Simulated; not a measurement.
# Hf25S50 at 3 levels of theory: results, times and hardware

The system is a slab of composition Hf25S50. A run at the HSE06 level (75 atoms, 1×1×1 k mesh) took 3.2 min, on one NVIDIA GB300 GPU and 8 threads of an Arm Neoverse V2. Every run below took under five minutes.

Cell: 75 atoms, edges of 17.986, 17.986 and 18.000 Å, angles of 90°, 90° and 120°. Single points with forces, populations and analysis of states, computed with an electronic-structure code. Settings: a 1×1×1 k mesh; no spin polarisation. Hardware for each run: one NVIDIA GB300 GPU and 8 threads of an Arm Neoverse V2.

| Method | Basis | Gap (eV) | Largest force (eV/Å) | Wall time | Notes |
| --- | --- | --- | --- | --- | --- |
| PBEsol | PAW, 420 eV | 1.15 | 0.018 | 9.7 s | also stress |
| r²SCAN | PAW, 500 eV | 1.59 | 0.102 | 16 s |  |
| HSE06 | PAW, 420 eV | 2.10 | 0.129 | 3.2 min |  |

No ratio to PBEsol is drawn for r²SCAN or HSE06, since the runs differ in settings. From PBEsol to HSE06 the gap goes from 1.15 to 2.10 eV.

Times are wall-clock times, each measured once on a shared host, where other jobs can slow it. Other jobs may have used the GPU too. The program was a development build of December 2026, and later builds may differ in speed. Gaps lie between the cell's highest filled and lowest empty level on the k mesh. The results hold for the settings shown, and need not be converged.
